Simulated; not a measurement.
How long does HSE06 take for FeGa95N96?

The system is a supercell of composition FeGa95N96 with a charge of +1 per cell. A run at the HSE06 level (192 atoms, 1×1×1 shifted k mesh) finished in 5.4 min, on one NVIDIA GB300 GPU and 8 threads of an Arm Neoverse V2.

Cell: 192 atoms, edges of 12.731, 16.538 and 10.371 Å, angles of 90°, 11.37 Å³ per atom. Single point with forces, populations and analysis of states, run with an electronic-structure code. Settings: plane waves to 420 eV with PAW; a 1×1×1 shifted k mesh; no spin polarisation; symmetry off. HSE06 took 5.4 min on one NVIDIA GB300 GPU and 8 threads of an Arm Neoverse V2. Result: gap 2.91 eV, largest force 0.087 eV/Å.

Cell: 192 atoms, edges of 12.731, 16.538 and 10.371 Å, angles of 90°, 11.37 Å³ per atom. Its atoms' positions may differ from those above. Single point with forces, populations and analysis of states, computed with an electronic-structure code. Settings: plane waves to 500 eV with PAW; a 1×1×1 shifted k mesh; spin-polarised; symmetry off. r²SCAN took 32 s on one NVIDIA GB300 GPU and 32 threads of an Arm Neoverse V2. Result: gap 0.27 eV, largest force 0.396 eV/Å, net moment 4.00 μB.

The HSE06 run was launched with:
    dft run in.yaml --threads 8 --pin off --max-ram 118750MiB --runs-dir r --events-out ev --progress --plain --backend cuda --devices 0,

Times are wall-clock times, each measured once on a shared host, where other jobs can slow it. Other jobs may have used the GPU too. The times of the program are those of a development build of December 2026. With spin, its times can include a search for a lower state. Gaps lie between the cell's highest filled and lowest empty level on the k mesh. Results belong to these settings; their convergence is not shown here.
